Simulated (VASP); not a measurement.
# How long does r²SCAN take for TbGe?

The system is a crystal of composition TbGe. A run at the r²SCAN level (4 atoms, 4×4×4 k mesh) finished in 64 min in VASP, with 1 MPI rank on an Intel Xeon.

Cell: 4 atoms, space group Cmcm, edges of 5.781, 5.781 and 3.956 Å, angles of 90°, 90° and 136.4°, 22.80 Å³ per atom. Single points with forces, stress and populations, run with VASP 6.6.1. Settings: a 4×4×4 k mesh; spin-polarised.

| Method | Basis | Gap (eV) | Pressure (GPa) | Largest force (eV/Å) | Net moment (μB) | Wall time | Hardware | Notes |
| --- | --- | --- | --- | --- | --- | --- | --- | --- |
| PBE+U | PAW (Ge_d, Tb), 600 eV | none | 2.3 | 0.052 | 12.34 | 19 min | 1 MPI rank, AMD EPYC 7R13 (Zen 3) | U = 6 eV on Tb |
| PBEsol+U | PAW (Ge_d, Tb), 600 eV | none | −1.5 | 0.103 | 12.32 | 23 min | 1 MPI rank, Intel Xeon | U = 6 eV on Tb; also fields on a grid |
| r²SCAN | PAW (Ge_d, Tb), 800 eV | none | 0.7 | 0.034 | 12.17 | 64 min | 1 MPI rank, Intel Xeon |  |

No ratio to PBE+U is drawn for r²SCAN, since the runs differ in hardware and settings. The time of r²SCAN includes a first step with PBE, which took 22 min. A busy host probably lengthened the run of PBE+U.

Each step of the r²SCAN run was launched with `mpirun -np 1 vasp_std > vasp.out`.

Each time is the wall time of a single run on a host shared with other jobs, which makes it rough. Some runs may not have reached the lowest state. Results belong to these settings; their convergence is not shown here.
